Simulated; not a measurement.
# Li31GeF32 at 2 levels of theory: results, times and hardware

The system is a supercell of composition Li31GeF32 with a charge of +2 per cell. A run at the HSE06 level (64 atoms, 1×1×1 shifted k mesh) finished in 3.2 min, on 7 threads of an Arm Neoverse V2.

Cell: 64 atoms, edges of 8.015 Å, angles of 90°, 8.05 Å³ per atom. Single point with forces, populations and analysis of states, run with an electronic-structure code. Settings: plane waves to 420 eV with PAW; a 1×1×1 shifted k mesh; spin-polarised; symmetry off. HSE06 took 3.2 min on 7 threads of an Arm Neoverse V2. Result: gap 2.00 eV, largest force 0.175 eV/Å, net moment 1.00 μB.

Starting cell: 64 atoms, edges of 8.015 Å, angles of 90°, 8.05 Å³ per atom. Its atoms' positions may differ from those above. Relaxation of the atoms, computed with an electronic-structure code. Further output: populations. Settings: plane waves to 420 eV with PAW; a 1×1×1 shifted k mesh; spin-polarised; symmetry off. PBEsol took 34 s on 7 threads of an Arm Neoverse V2. Result: gap 0.53 eV, net moment 1.00 μB.

The HSE06 run was launched with `dft run in.yaml --threads 7 --pin off --max-ram 13300MiB --runs-dir r --events-out ev --progress --plain`.

Each time is the wall time of a single run on a shared host, where other jobs can slow it. The program was a development build of December 2026, and later builds may differ in speed. With spin, its times can include a search for a lower state. Gaps lie between the cell's highest filled and lowest empty level on the k mesh. The 1×1×1 mesh is coarse, and a denser one would cost more. Results belong to these settings; their convergence is not shown here.
